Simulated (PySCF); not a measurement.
# What PBE and B3LYP cost for CH5F2PSi

CH5F2PSi (SMILES FC(F)[SiH2]P) has 10 atoms, and is taken here as neutral and with spin multiplicity 1. An NMR calculation at the B3LYP/pcSseg-2 level (264 basis functions) needed 21 s in PySCF, on 1 thread of an Intel Xeon 6975P-C (Granite Rapids). Every run below took under a minute.

Neighbour distances include: Si–P 2.26 Å, Si–C 1.93 Å, C–F 1.36 Å, P–H 1.43 Å. NMR calculations, computed with PySCF 2.14.0 (with in-house routines). Settings: pcSseg-2 (264 functions); density fitting. Each run used 1 thread of an Intel Xeon 6975P-C (Granite Rapids).

| Method | Mean C shielding (ppm) | Mean H shielding (ppm) | HOMO–LUMO gap (eV) | Wall time |
| --- | --- | --- | --- | --- |
| LDA | 44.7 | 26.76 | 5.66 | 21 s |
| PBE | 48.1 | 27.31 | 5.75 | 27 s |
| B3LYP | 51.5 | 27.67 | 7.24 | 21 s |
| B97-2 | 59.1 | 27.65 | 7.44 | 20 s |
| PBE0 | 58.6 | 27.50 | 7.67 | 21 s |

On like hardware and at like settings, PBE0 took about 0.77 times as long as PBE. A ratio under one can come from fewer iterations or a quieter host.

Times are wall-clock times, each measured once on a shared host, where other jobs can slow it. The results hold for the settings shown, and need not be converged.
